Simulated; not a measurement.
GeSiO: results and run times by method

GeSiO has 3 atoms, and is taken here as neutral and with spin multiplicity 1. A run at the CCSDT(Q)/cc-pVDZ level (59 basis functions) finished in 15 s, on 1 thread of an Arm Neoverse V1. Every run below took under a minute.

Neighbour distances: Ge–Si 2.44 Å, Ge–O 2.00 Å, Si–O 1.60 Å. Single points, run with an electronic-structure code. Settings: cc-pVDZ (59 functions). Each one ran with 1 thread of an Arm Neoverse V1.

Method          Energy (hartree)  Correlation energy (hartree)  Dipole (D)  Wall time  Notes
PBE             −2441.13565       –                             –           13 s       unrestricted
r²SCAN          −2441.58874       –                             1.28        29 s       unrestricted; also forces
HF              −2439.10100       –                             –           5.5 s      unrestricted
B3LYP           −2441.72976       –                             –           12 s       unrestricted
BHLYP           −2441.60470       –                             –           9.0 s      unrestricted
ωB97X-V         −2441.38932       –                             –           18 s       unrestricted
B2PLYP          −2441.06618       –                             –           13 s       20 frozen orbitals; unrestricted
MP2             −2439.42903       −0.32803                      –           6.5 s      20 frozen orbitals; unrestricted
RPA@PBE         −2439.60238       −0.54451                      –           16 s       20 frozen orbitals; unrestricted
SC-NEVPT2(2,5)  −2439.42948       –                             –           11 s       frozen core; density fitting
CCSD(T)         −2439.47185       −0.37085                      –           36 s       20 frozen orbitals; unrestricted; also forces
CCSDT(Q)        −2439.47512       −0.37835                      –           15 s       20 frozen orbitals

No ratio to PBE is drawn for the higher levels, because of different settings or searches for a lower state. ⟨S²⟩ of the unrestricted determinant reaches 0.60, against 0.00 for a pure spin state. MP2 gives 88 % of the correlation energy of CCSD(T). The T1 diagnostic reaches 0.097, so coupled cluster is less dependable here than usual.

The CCSDT(Q) run was launched with:
    dft run in.yaml --threads 1 --pin off --events-out ev --progress --plain --max-ram 2393MiB

Times are wall-clock times, each measured once on a shared host, where other jobs can slow it. The times of the program are those of a development build of December 2026. Unless noted, its times include a search for a lower state from other starts. The results hold for the settings shown, and need not be converged.
